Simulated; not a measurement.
Sr2Zn3Bi: results and run times by method

The system is a crystal of composition Sr2Zn3Bi. A run at the r²SCAN level (6 atoms, 6×6×6 k mesh) needed 17 s, on 1 thread of an Intel Xeon 6975P-C (Granite Rapids).

Cell: 6 atoms, space group R-3m, edges of 7.622 Å, angles of 41.1°, 28.74 Å³ per atom. Single points with forces and stress, computed with an electronic-structure code. Settings: a 6×6×6 k mesh; no spin polarisation. Hardware for each run: 1 thread of an Intel Xeon 6975P-C (Granite Rapids).

Method  Basis        Gap (eV)  Pressure (GPa)  Wall time  Notes
PBE     PAW, 420 eV  none      0.0             56 s       also bands on a path, DOS, Bader charges and populations
r²SCAN  PAW, 500 eV  none      −1.0            17 s

No cost ratio is given, since the runs differ in settings.

The r²SCAN run was launched with:
    dft run input.yaml --threads 1 --pin off --max-ram 2560MiB --backend cpu --events-out ev --progress --plain --runs-dir out

Times are wall-clock times, each measured once on a shared host, where other jobs can slow it. The times of the program are those of a development build of December 2026. The results hold for the settings shown, and need not be converged.
